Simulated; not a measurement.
The cost of calculations on C3H5ClSi

C3H5ClSi (SMILES CC1=C(Cl)[SiH2]1) has 10 atoms, and is taken here as neutral and with spin multiplicity 1. A run at the CCSD(T)/def2-TZVPP level (247 basis functions) took 63 s, on 4 threads of an Intel Xeon Platinum 8488C (Sapphire Rapids). Every run below took under five minutes.

Neighbour distances include: C–Cl 1.71 Å, Si–C 1.80 to 1.83 Å, C–C 1.33 to 1.48 Å, Si–H 1.48 Å. Single points, computed with an electronic-structure code. Each one ran with 4 threads of an Intel Xeon Platinum 8488C (Sapphire Rapids).

Method     Basis                       Energy (hartree)  Correlation energy (hartree)  HOMO–LUMO gap (eV)  Dipole (D)  Wall time  Notes
LDA        def2-TZVPP (247 functions)  −863.28071        –                             5.05                –           1.1 s
revPBE-D4  def2-TZVPP (247 functions)  −866.87329        –                             5.13                –           1.5 s
B97M-V     def2-TZVPP (247 functions)  −866.83620        –                             5.55                –           4.7 s
r²SCAN-D4  def2-TZVPP (247 functions)  −866.89548        –                             5.57                1.75        2.9 s      also forces
HSE06-D4   def2-TZVPP (247 functions)  −866.59082        –                             6.31                –           2.5 s
LC-ωPBE    def2-TZVPP (247 functions)  −866.71845        –                             11.83               –           1.9 s
PBE0-D4    def2-TZVPP (247 functions)  −866.61247        –                             7.08                –           2.1 s
B2PLYP     def2-TZVPP (247 functions)  −866.66103        –                             –                   –           3.9 s      13 frozen orbitals
MP2        def2-QZVPP (461 functions)  −865.82103        −0.85113                      –                   –           22 s       13 frozen orbitals
RPA@PBE    def2-TZVPP (247 functions)  −866.20952        −1.32461                      –                   –           5.5 s      13 frozen orbitals
CCSD(T)    def2-TZVPP (247 functions)  −865.82177        −0.87862                      –                   –           63 s       13 frozen orbitals

At the same numerical settings on the same kind of machine, B2PLYP/def2-TZVPP took about 3.6 times as long as LDA/def2-TZVPP, RPA@PBE/def2-TZVPP about 5.0 times and CCSD(T)/def2-TZVPP about 57 times. No ratio to LDA/def2-TZVPP is drawn for r²SCAN-D4/def2-TZVPP or MP2/def2-QZVPP, since the runs differ in settings.

The CCSD(T)/def2-TZVPP run was launched with:
    dft run in.yaml --threads 4 --pin off --events-out ev --progress --plain --max-ram 10444MiB

Each time is the wall time of a single run on a shared host, where other jobs can slow it. The program was a development build of December 2026, and later builds may differ in speed. Unless noted, its times include a search for a lower state from other starts. The results hold for the settings shown, and need not be converged.
